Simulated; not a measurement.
The cost of calculations on MgZn2O3

The system is a crystal of composition MgZn2O3. A run at the r²SCAN level (12 atoms, 6×6×6 k mesh) took 96 s, on 1 thread of an Intel Xeon Platinum 8259CL (Cascade Lake). Every run below took under five minutes.

Cell: 12 atoms, space group Cmc2_1, edges of 5.685, 5.685 and 5.262 Å, angles of 90°, 90° and 60°, 12.27 Å³ per atom. Single points, run with an electronic-structure code. Settings: a 6×6×6 k mesh; no spin polarisation. Hardware for each run: 1 thread of an Intel Xeon Platinum 8259CL (Cascade Lake).

Method  Basis        Gap (eV)  Pressure (GPa)  Largest force (eV/Å)  Wall time  Notes
PBE     PAW, 420 eV  1.62      –               –                     68 s       started from an earlier run; also analysis of states
r²SCAN  PAW, 500 eV  2.09      −5.1            0.098                 96 s       also forces and stress

No cost ratio is given, since the runs differ in settings.

The r²SCAN run was launched with:
    dft run input.yaml --threads 1 --pin off --max-ram 2560MiB --backend cpu --events-out ev --progress --plain --runs-dir out

Each time is the wall time of a single run on a host shared with other jobs, which makes it rough. The times of the program are those of a development build of December 2026. Gaps are read on the k mesh, which can miss the band edges. The results hold for the settings shown, and need not be converged.
